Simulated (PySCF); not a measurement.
# H2BrCl2 at 2 levels of theory: results, times and hardware

H2BrCl2 (SMILES Cl.Cl.[Br-]) has 5 atoms, and is taken here with a charge of −1 and with spin multiplicity 1. An NMR calculation at the PBE0/aug-pcSseg-2 level (243 basis functions) took 27 s in PySCF, on 1 thread of an Arm Neoverse V1.

Neighbour distances: Cl–H 1.38 Å. No bond of normal length joins Br, HCl and HCl, which come within 2.01 Å. TDDFT calculation with polarisability, run with PySCF 2.14.0 (with in-house routines). Settings: def2-SVPD (111 functions); density fitting. CAM-B3LYP (6 singlets and 2 triplets) took 9.4 s on 1 thread of an Arm Neoverse V1. Result: lowest singlet excitation 6.48 eV, HOMO–LUMO gap 9.49 eV.

The geometry is the same as above. NMR calculation with field gradients, run with PySCF 2.14.0 (with in-house routines). Settings: aug-pcSseg-2 (243 functions); density fitting. PBE0 took 27 s on 1 thread of an Arm Neoverse V1. Result: mean H shielding 18.11 ppm, HOMO–LUMO gap 6.18 eV.

Times are wall-clock times, each measured once on a host shared with other jobs, which makes it rough. Results belong to these settings; their convergence is not shown here.
